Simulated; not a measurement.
# C6H8Se at 3 levels of theory: results, times and hardware

C6H8Se (SMILES CC1=CCC=C[Se]1) has 15 atoms, and is taken here as neutral and with spin multiplicity 1. A run at the CCSD(T)/def2-SVP level (156 basis functions) finished in 30 s, on 2 threads of an Intel Xeon 6975P-C (Granite Rapids).

Neighbour distances: C–Se 1.91 to 1.93 Å, C–C 1.35 to 1.51 Å, C–H 1.10 to 1.12 Å. Single points, run with an electronic-structure code. Hardware for each run: 2 threads of an Intel Xeon 6975P-C (Granite Rapids).

| Method | Basis | Energy (hartree) | Correlation energy (hartree) | Wall time | Notes |
| --- | --- | --- | --- | --- | --- |
| MP2 | def2-TZVPP (346 functions) | −2633.00214 | −1.25662 | 16 s | 15 frozen orbitals |
| CCSD(T) | def2-SVP (156 functions) | −2632.33798 | −1.14284 | 30 s | 15 frozen orbitals |

No ratio is drawn from the two times, since the runs differ in settings.

Another geometry was used too. Neighbour distances: C–Se 1.90 to 1.93 Å, C–C 1.32 to 1.50 Å, C–H 1.08 to 1.10 Å. Single point, run with an electronic-structure code. Settings: def2-SVP (156 functions); no search from other starts. r²SCAN-D4 took 2.3 s on 2 threads of an Intel Xeon 6975P-C (Granite Rapids). Result: energy −2634.35910 hartree, HOMO–LUMO gap 4.49 eV.

The CCSD(T)/def2-SVP run was launched with `dft run input.yaml --threads 2 --pin off --max-ram 5220MiB --events-out events.jsonl --progress --plain --runs-dir runs`.

Each time is the wall time of a single run on a shared host, where other jobs can slow it. The times of the program are those of a development build of December 2026. Unless noted, its times include a search for a lower state from other starts. The results hold for the settings shown, and need not be converged.
